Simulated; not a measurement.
# CH5AlF2Si: results and run times by method

CH5AlF2Si (SMILES [CH3][Al-]([F])([F])[SiH2+]) has 10 atoms, and is taken here as neutral and with spin multiplicity 1. A run at the r²SCAN-D4/def2-SVP level (103 basis functions) took 2.0 s, on 2 threads of an Arm Neoverse V1. Every run below took under ten seconds.

Neighbour distances include: Al–Si 2.50 Å, Al–F 1.66 to 1.68 Å, Al–C 1.99 Å, Si–H 1.48 Å. Single points, computed with an electronic-structure code. Each one ran with 2 threads of an Arm Neoverse V1.

| Method | Basis | Energy (hartree) | Wall time | Notes |
| --- | --- | --- | --- | --- |
| r²SCAN-D4 | def2-SVP (103 functions) | −772.29354 | 2.0 s | no search from other starts |
| HF | STO-3G (38 functions) | −761.03588 | 0.16 s |  |

No ratio is drawn from the two times, since the runs differ in settings.

The r²SCAN-D4/def2-SVP run was launched with `dft run input.yaml --threads 2 --pin off --max-ram 4350MiB --events-out events.jsonl --progress --plain --runs-dir runs`.

Each time is the wall time of a single run on a shared host, where other jobs can slow it. The times of the program are those of a development build of December 2026. Unless noted, its times include a search for a lower state from other starts. The results hold for the settings shown, and need not be converged.
